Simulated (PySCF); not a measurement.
# The cost of calculations on C8H8Se

C8H8Se (SMILES c1ccc2c(c1)C[Se]C2) has 17 atoms, and is taken here as neutral and with spin multiplicity 1. An NMR calculation at the B3LYP/pcSseg-1 level (217 basis functions) took 1.8 min in PySCF, on 1 thread of an Intel Xeon Platinum 8375C (Ice Lake). Every run below took under five minutes.

Neighbour distances: C–Se 1.97 Å, C–C 1.38 to 1.50 Å, C–H 1.08 to 1.09 Å. NMR calculations, run with PySCF 2.14.0 (with in-house routines). Settings: pcSseg-1 (217 functions); density fitting. Hardware for each run: 1 thread of an Intel Xeon Platinum 8375C (Ice Lake).
- PBE: 2.6 min; mean C shielding 70.7 ppm, mean H shielding 25.63 ppm, HOMO–LUMO gap 3.51 eV
- B3LYP: 1.8 min; mean C shielding 68.1 ppm, mean H shielding 25.89 ppm, HOMO–LUMO gap 5.17 eV
- PBE0 (also fields on a grid): 95 s; mean C shielding 74.1 ppm, mean H shielding 25.71 ppm, HOMO–LUMO gap 5.60 eV

No ratio to PBE is drawn for B3LYP or PBE0, because of different settings or possibly different loads on the hosts. A busy host probably lengthened the runs of PBE, B3LYP and PBE0.

Times are wall-clock times, each measured once on a host shared with other jobs, which makes it rough. Results belong to these settings; their convergence is not shown here.
